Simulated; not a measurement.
# C2H5ClZn: results and run times by method

C2H5ClZn has 9 atoms, and is taken here as neutral and with spin multiplicity 1. A run at the r²SCAN-D4/def2-SVP level (102 basis functions) finished in 1.4 s, on 2 threads of an Intel Xeon at 2.7 GHz. Every run below took under ten seconds.

Neighbour distances include: Zn–Cl 2.57 Å, C–Cl 1.73 Å, C–C 1.32 Å, Zn–H 1.50 Å. Single points, computed with an electronic-structure code. Each one ran with 2 threads of an Intel Xeon at 2.7 GHz.

| Method | Basis | Energy (hartree) | Wall time | Notes |
| --- | --- | --- | --- | --- |
| r²SCAN-D4 | def2-SVP (102 functions) | −2318.18765 | 1.4 s | no search from other starts |
| HF | STO-3G (42 functions) | −2289.37046 | 2.5 s |  |

No ratio is drawn from the two times, since the runs differ in settings.

The r²SCAN-D4/def2-SVP run was launched with `dft run input.yaml --threads 2 --pin off --max-ram 4350MiB --events-out events.jsonl --progress --plain --runs-dir runs`.

Times are wall-clock times, each measured once on a host shared with other jobs, which makes it rough. The program was a development build of December 2026, and later builds may differ in speed. Unless noted, its times include a search for a lower state from other starts. Results belong to these settings; their convergence is not shown here.
